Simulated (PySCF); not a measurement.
# C5H11BOS2 at 2 levels of theory: results, times and hardware

C5H11BOS2 (SMILES CC(C)OC1CSBS1) has 20 atoms, and is taken here as neutral and with spin multiplicity 1. An NMR calculation at the B3LYP/pcSseg-1 level (222 basis functions) finished in 72 s in PySCF, on 1 thread of an Arm Neoverse N1. Every run below took under five minutes.

Neighbour distances include: C–S 1.82 to 1.88 Å, B–S 1.78 to 1.79 Å, C–O 1.37 to 1.43 Å, C–C 1.52 Å. NMR calculations, computed with PySCF 2.14.0 (with in-house routines). Settings: pcSseg-1 (222 functions); density fitting. Hardware for each run: 1 thread of an Arm Neoverse N1.

| Method | Mean C shielding (ppm) | Mean H shielding (ppm) | HOMO–LUMO gap (eV) | Wall time | Notes |
| --- | --- | --- | --- | --- | --- |
| B3LYP | 123.1 | 28.79 | 5.82 | 72 s |  |
| PBE0 | 130.2 | 28.53 | 6.20 | 78 s | continuum solvent, water |

No cost ratio is given, since the runs differ in settings.

Times are wall-clock times, each measured once on a shared host, where other jobs can slow it. The results hold for the settings shown, and need not be converged.
